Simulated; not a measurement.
# CHNZn: results and run times by method

CHNZn has 4 atoms, and is taken here as neutral and with spin multiplicity 1. A run at the CCSD(T)/def2-TZVPP level (140 basis functions) finished in 7.0 s, on 2 threads of an Arm Neoverse V1.

Neighbour distances: C–N 1.16 Å, N–H 1.00 Å. No bond of normal length joins CHN and Zn, which come within 3.50 Å. Single points, computed with an electronic-structure code. Settings: def2-TZVPP (140 functions). Each one ran with 2 threads of an Arm Neoverse V1.

| Method | Energy (hartree) | Correlation energy (hartree) | HOMO–LUMO gap (eV) | Wall time | Notes |
| --- | --- | --- | --- | --- | --- |
| PBE-D4 | −1872.45615 | – | – | 1.2 s |  |
| r²SCAN-D4 | −1872.75670 | – | – | 2.5 s |  |
| B3LYP-D4 | −1872.89794 | – | – | 1.6 s |  |
| PBE0-D4 | −1872.47036 | – | 5.84 | 1.6 s |  |
| ωB97M-V | −1872.71142 | – | – | 4.7 s |  |
| CCSD(T) | −1871.52404 | −0.82259 | – | 7.0 s | 11 frozen orbitals |

On like hardware and at like settings, r²SCAN-D4 took about 2.1 times as long as PBE-D4, ωB97M-V about 3.9 times and CCSD(T) about 5.8 times.

The CCSD(T) run was launched with `dft run in.yaml --threads 2 --pin off --events-out ev --progress --plain --max-ram 4352MiB`.

Each time is the wall time of a single run on a host shared with other jobs, which makes it rough. The times of the program are those of a development build of December 2026. Unless noted, its times include a search for a lower state from other starts. Results belong to these settings; their convergence is not shown here.
